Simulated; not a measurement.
# Timings for C2H3AlO: PBE, CCSD(T) and more

C2H3AlO (SMILES O[C]1=[CH][AlH]1) has 7 atoms, and is taken here as neutral and with spin multiplicity 1. A run at the CCSD(T)/def2-TZVPP level (177 basis functions) finished in 17 s, on 2 threads of an Intel Xeon 6975P-C (Granite Rapids).

Neighbour distances include: Al–C 1.85 to 1.86 Å, C–O 1.34 Å, C–C 1.37 Å, Al–H 1.57 Å. Single points, computed with an electronic-structure code. Settings: def2-TZVPP (177 functions). Each one ran with 2 threads of an Intel Xeon 6975P-C (Granite Rapids).
- PBE-D4: 1.1 s; energy −395.34958 hartree
- r²SCAN-D4: 2.2 s; energy −395.55061 hartree
- B3LYP-D4: 1.9 s; energy −395.69136 hartree
- PBE0-D4: 1.8 s; energy −395.37341 hartree, HOMO–LUMO gap 6.32 eV
- ωB97M-V: 4.2 s; energy −395.59010 hartree
- CCSD(T) (8 frozen orbitals): 17 s; energy −394.91962 hartree, correlation energy −0.67022 hartree

With matching settings and hardware, r²SCAN-D4 took about 2.0 times as long as PBE-D4, ωB97M-V about 3.8 times and CCSD(T) about 15 times.

The CCSD(T) run was launched with `dft run in.yaml --threads 2 --pin off --events-out ev --progress --plain --max-ram 4352MiB`.

Times are wall-clock times, each measured once on a shared host, where other jobs can slow it. The times of the program are those of a development build of December 2026. Unless noted, its times include a search for a lower state from other starts. Results belong to these settings; their convergence is not shown here.
